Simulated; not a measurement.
What LDA and r²SCAN cost for HfBi

The system is a crystal of composition HfBi. A run at the r²SCAN level (2 atoms, 10×10×10 k mesh) needed 6.5 s, on 2 threads of an Arm Neoverse V1. Every run below took under ten seconds.

Cell: 2 atoms, space group Fm-3m, edges of 4.226 Å, angles of 60°, 26.68 Å³ per atom. Single points with forces, stress and populations, run with an electronic-structure code. Settings: a 10×10×10 k mesh; no spin polarisation. Each run used 2 threads of an Arm Neoverse V1.

Method  Basis        Gap (eV)  Pressure (GPa)  Wall time  Notes
LDA     PAW, 420 eV  none      −5.8            2.2 s
PBEsol  PAW, 420 eV  none      −3.6            2.2 s
r²SCAN  PAW, 500 eV  none      −1.6            6.5 s      also fields on a grid

No ratio to LDA is drawn for r²SCAN, since the runs differ in settings.

The r²SCAN run was launched with:
    dft run input.yaml --threads 2 --pin off --max-ram 2662MiB --backend cpu --events-out ev --progress --plain --runs-dir out

Times are wall-clock times, each measured once on a host shared with other jobs, which makes it rough. The times of the program are those of a development build of December 2026. Results belong to these settings; their convergence is not shown here.
